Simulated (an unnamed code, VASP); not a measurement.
How long does HSE06 take for B2O2?

The system is a slab of composition B2O2. A run at the HSE06 level (4 atoms, 9×9×1 k mesh) finished in 68 s in the unnamed code, on one NVIDIA H100 GPU and 2 threads of an AMD EPYC 7R13 (Zen 3).

Cell: 4 atoms, edges of 2.431, 2.431 and 29.468 Å, angles of 90°, 90° and 120°. Single points with forces and stress, run with the unnamed code. Settings: no spin polarisation.

Method   Basis        k mesh   Gap (eV)  Largest force (eV/Å)  Wall time  Hardware                                            Notes
PBE      PAW, 420 eV  12×12×1  4.84      0.298                 4.3 s      2 threads, AMD EPYC 7R13 (Zen 3)                    also bands on a path
r²SCAN   PAW, 500 eV  12×12×1  5.39      0.000                 7.6 s      2 threads, AMD EPYC 7R13 (Zen 3)                    also bands on a path and fields on a grid
HSE06    PAW, 420 eV  9×9×1    6.43      0.187                 68 s       1 × NVIDIA H100 + 2 threads, AMD EPYC 7R13 (Zen 3)  also bands on a path
LC-ωPBE  PAW, 420 eV  9×9×1    11.05     0.252                 21 s       1 × NVIDIA H100 + 2 threads, AMD EPYC 7R13 (Zen 3)  also fields on a grid
PBE0     PAW, 420 eV  9×9×1    7.21      0.192                 57 s       1 × NVIDIA H100 + 2 threads, AMD EPYC 7R13 (Zen 3)  also bands on a path and fields on a grid

No ratio to PBE is drawn for the higher levels, since the runs differ in hardware or settings. A busy host probably lengthened the runs of HSE06 and PBE0.

Another structure of this composition, at the start: 4 atoms, edges of 2.443, 2.443 and 29.468 Å, angles of 90°, 90° and 120°. Relaxations of the atoms and part of the cell, computed with the unnamed code. Settings: a 12×12×1 k mesh; no spin polarisation. Each one ran with one NVIDIA H100 GPU and 2 threads of an AMD EPYC 7R13 (Zen 3).

Method  Basis        Gap (eV)  Wall time
LDA     PAW, 420 eV  4.90      19 s
r²SCAN  PAW, 500 eV  5.39      14 s

No cost ratio is given, since the runs differ in settings. A busy host probably lengthened the runs of LDA and r²SCAN.

Cell: 4 atoms, edges of 2.431, 2.431 and 29.468 Å, angles of 90°, 90° and 120°. Single points with forces and stress, computed with VASP 6.6.1. Settings: no spin polarisation. Each run used 1 MPI rank on an Intel Xeon.

Method   Basis               k mesh   Gap (eV)  Largest force (eV/Å)  Notes
PBE      PAW (B, O), 520 eV  12×12×1  4.81      0.296
r²SCAN   PAW (B, O), 580 eV  12×12×1  5.36      0.009
r²SCANh  PAW (B, O), 580 eV  9×9×1    6.28      0.145                 also fields on a grid

The starting cell is the same as just above. Relaxation of the atoms and part of the cell, computed with the unnamed code. Settings: plane waves to 420 eV with PAW; a 9×9×1 k mesh; no spin polarisation. HSE06 took 2.0 min on one NVIDIA H100 GPU and 2 threads of an AMD EPYC 7R13 (Zen 3). Result: gap 6.49 eV.

Each step of the r²SCANh run was launched with:
    mpirun -np 1 vasp_std > vasp.out

Each time is the wall time of a single run on a shared host, where other jobs can slow it. Other jobs may have used the GPU too. The unnamed code was a development build of December 2026, and later builds may differ in speed. Gaps lie between the cell's highest filled and lowest empty level on the k mesh. The results hold for the settings shown, and need not be converged.
